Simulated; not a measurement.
# CH3AlSi: results and run times by method

CH3AlSi has 6 atoms, and is taken here as neutral and with spin multiplicity 1. A run at the CCSD(T)/def2-TZVPP level (157 basis functions) finished in 8.5 s, on 2 threads of an Intel Xeon Platinum 8488C (Sapphire Rapids). Every run below took under ten seconds.

Neighbour distances include: Al–Si 2.80 Å, Si–C 1.69 Å, Al–C 1.78 Å, Al–H 1.57 Å. No bond of normal length joins CHAlSi and H2, which come within 2.64 Å. Single points, computed with an electronic-structure code. Settings: def2-TZVPP (157 functions). Each run used 2 threads of an Intel Xeon Platinum 8488C (Sapphire Rapids).

| Method | Energy (hartree) | Correlation energy (hartree) | HOMO–LUMO gap (eV) | Wall time | Notes |
| --- | --- | --- | --- | --- | --- |
| PBE-D4 | −571.37882 | – | – | 1.0 s |  |
| r²SCAN-D4 | −571.63143 | – | – | 1.7 s |  |
| B3LYP-D4 | −571.76717 | – | – | 1.3 s |  |
| PBE0-D4 | −571.42318 | – | 4.92 | 1.2 s |  |
| ωB97M-V | −571.65583 | – | – | 3.7 s |  |
| CCSD(T) | −570.74323 | −0.40859 | – | 8.5 s | 11 frozen orbitals |

On like hardware and at like settings, r²SCAN-D4 took about 1.7 times as long as PBE-D4, ωB97M-V about 3.7 times and CCSD(T) about 8.5 times.

The CCSD(T) run was launched with `dft run in.yaml --threads 2 --pin off --events-out ev --progress --plain --max-ram 4352MiB`.

Times are wall-clock times, each measured once on a shared host, where other jobs can slow it. The times of the program are those of a development build of December 2026. Unless noted, its times include a search for a lower state from other starts. The results hold for the settings shown, and need not be converged.
